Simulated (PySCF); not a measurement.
Timings for C6H8O2: KT2 and B3LYP

C6H8O2 (SMILES O=CC1CCC(=O)C1) has 16 atoms, and is taken here as neutral and with spin multiplicity 1. A run at the B3LYP/def2-SVP level (152 basis functions) finished in 7.0 s in PySCF, on 1 thread of an Intel Xeon 6975P-C (Granite Rapids). Every run below took under a minute.

Neighbour distances: C–O 1.20 Å, C–C 1.50 to 1.54 Å, C–H 1.09 to 1.11 Å. Single point, run with PySCF 2.14.0 (with in-house routines). Settings: def2-SVP (152 functions); density fitting; continuum solvent, methanol. B3LYP took 7.0 s on 1 thread of an Intel Xeon 6975P-C (Granite Rapids). Result: energy −383.61785 hartree, HOMO–LUMO gap 6.07 eV, dipole 4.75 D.

The geometry is the same as above. NMR calculation, run with PySCF 2.14.0 (with in-house routines). Settings: pcSseg-1 (176 functions); density fitting; continuum solvent, methanol. KT2 took 14 s on 1 thread of an Intel Xeon 6975P-C (Granite Rapids). Result: mean C shielding 90.3 ppm, mean H shielding 28.19 ppm, HOMO–LUMO gap 4.04 eV.

Each time is the wall time of a single run on a host shared with other jobs, which makes it rough. Results belong to these settings; their convergence is not shown here.
